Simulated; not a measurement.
# C4H13FSn at 10 levels of theory: results, times and hardware

C4H13FSn has 19 atoms, and is taken here as neutral and with spin multiplicity 1. A run at the CCSD(T)/def2-TZVPP level finished in 26 s, on one NVIDIA H100 GPU and 2 threads of an AMD EPYC 7R13 (Zen 3). Every run below took under a minute.

Neighbour distances: Sn–C 2.15 to 2.18 Å, F–H 0.93 Å, C–H 1.10 Å. No bond of normal length joins C4H12Sn and HF, which come within 1.93 Å. Single points, run with an electronic-structure code. Settings: def2-TZVPP; core potential.

| Method | Energy (hartree) | Dipole (D) | Wall time | Hardware | Notes |
| --- | --- | --- | --- | --- | --- |
| LDA | −471.97022 | 1.92 | 3.6 s | 8 threads, Intel Xeon Platinum 8259CL (Cascade Lake) | also forces |
| PBE-D4 | −474.18097 | 1.83 | 3.6 s | 8 threads, Intel Xeon Platinum 8259CL (Cascade Lake) | also forces |
| B97M-V | −474.47213 | 1.82 | 11 s | 8 threads, Intel Xeon Platinum 8259CL (Cascade Lake) | also forces |
| r²SCAN-D4 | −474.44500 | 1.87 | 5.2 s | 8 threads, Intel Xeon Platinum 8259CL (Cascade Lake) | also forces |
| B3LYP-D4 | −474.61754 | 1.87 | 7.0 s | 8 threads, Intel Xeon Platinum 8259CL (Cascade Lake) | also forces |
| PBE0-D4 | −474.22449 | 1.89 | 7.2 s | 8 threads, Intel Xeon Platinum 8259CL (Cascade Lake) | also forces |
| ωB97M-V | −474.32038 | 1.86 | 15 s | 8 threads, Intel Xeon Platinum 8259CL (Cascade Lake) | also forces |
| PBE-QIDH | −473.99121 | – | 8.5 s | 8 threads, Intel Xeon Platinum 8259CL (Cascade Lake) |  |
| MP2 | −473.27004 | – | 8.6 s | 8 threads, Intel Xeon Platinum 8259CL (Cascade Lake) |  |
| CCSD(T) | −473.36906 | – | 26 s | 1 × NVIDIA H100 + 2 threads, AMD EPYC 7R13 (Zen 3) |  |

With matching settings and hardware, r²SCAN-D4 took about 1.4 times as long as PBE-D4, and ωB97M-V about 4.2 times. No ratio to PBE-D4 is drawn for PBE-QIDH, MP2 or CCSD(T), since the runs differ in hardware or settings.

The MP2 run was launched with `dft run input.yaml --threads 8 --pin off --max-ram 18432MiB --backend cpu --events-out ev --progress --plain --runs-dir out`.

Each time is the wall time of a single run on a shared host, where other jobs can slow it. Other jobs may have used the GPU too. The times of the program are those of a development build of December 2026. Unless noted, its times include a search for a lower state from other starts. The results hold for the settings shown, and need not be converged.
